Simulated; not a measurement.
# How long does CCSD(T) take for C4H10As?

C4H10As has 15 atoms, and is taken here as neutral and with spin multiplicity 2. A run at the CCSD(T)/def2-SVP level (138 basis functions) finished in 64 s, on 8 threads of an Arm Neoverse V1.

Neighbour distances: C–As 2.09 Å, C–C 1.48 to 1.54 Å, As–H 1.53 to 1.54 Å, C–H 1.09 to 1.10 Å. Single points, run with an electronic-structure code. Settings: def2-SVP (138 functions); unrestricted. Each run used 8 threads of an Arm Neoverse V1.

| Method | Energy (hartree) | Correlation energy (hartree) | Wall time | Notes |
| --- | --- | --- | --- | --- |
| BLYP | −2393.78961 | – | 1.6 s |  |
| PBE | −2393.29007 | – | 1.6 s |  |
| r²SCAN | −2393.75551 | – | 4.2 s |  |
| HF | −2391.04304 | – | 1.2 s |  |
| B3LYP | −2393.90331 | – | 2.3 s |  |
| PBE0-D4 | −2393.40337 | – | 2.4 s |  |
| ωB97M-V | −2393.62339 | – | 8.7 s |  |
| B2PLYP | −2393.27497 | – | 3.3 s | 13 frozen orbitals |
| MP2 | −2391.83994 | −0.79689 | 1.4 s | 13 frozen orbitals |
| RPA@PBE | −2392.31270 | −1.31932 | 4.5 s | 13 frozen orbitals |
| CCSD(T) | −2391.93094 | −0.88790 | 64 s | 13 frozen orbitals |

No ratio to PBE is drawn for the higher levels, because of different settings or searches for a lower state. MP2 gives 90 % of the correlation energy of CCSD(T).

The CCSD(T) run was launched with `dft run job.yaml --threads 8 --pin off --max-ram 17400MiB --events-out events.jsonl --progress --plain --runs-dir runs`.

Times are wall-clock times, each measured once on a host shared with other jobs, which makes it rough. The program was a development build of December 2026, and later builds may differ in speed. Unless noted, its times include a search for a lower state from other starts. The results hold for the settings shown, and need not be converged.
